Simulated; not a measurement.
# LiAlSi3H8 at 2 levels of theory: results, times and hardware

LiAlSi3H8 has 13 atoms, and is taken here as neutral and with spin multiplicity 1. A run at the r²SCAN-D4/def2-SVP level (121 basis functions) took 3.3 s, on 2 threads of an Intel Xeon at 2.7 GHz.

Neighbour distances include: Si–Si 2.33 Å, Al–Si 2.41 to 2.43 Å, Li–Si 2.68 Å, Li–Al 2.89 Å. No bond of normal length joins LiAlSi3H7 and H, which come within 2.06 Å. Single points, computed with an electronic-structure code. Each one ran with 2 threads of an Intel Xeon at 2.7 GHz.

| Method | Basis | Energy (hartree) | Wall time | Notes |
| --- | --- | --- | --- | --- |
| r²SCAN-D4 | def2-SVP (121 functions) | −1122.51043 | 3.3 s | no search from other starts |
| HF | STO-3G (49 functions) | −1107.56241 | 0.57 s |  |

No cost ratio is given, since the runs differ in settings.

The r²SCAN-D4/def2-SVP run was launched with `dft run input.yaml --threads 2 --pin off --max-ram 4350MiB --events-out events.jsonl --progress --plain --runs-dir runs`.

Times are wall-clock times, each measured once on a shared host, where other jobs can slow it. The program was a development build of December 2026, and later builds may differ in speed. Unless noted, its times include a search for a lower state from other starts. The results hold for the settings shown, and need not be converged.
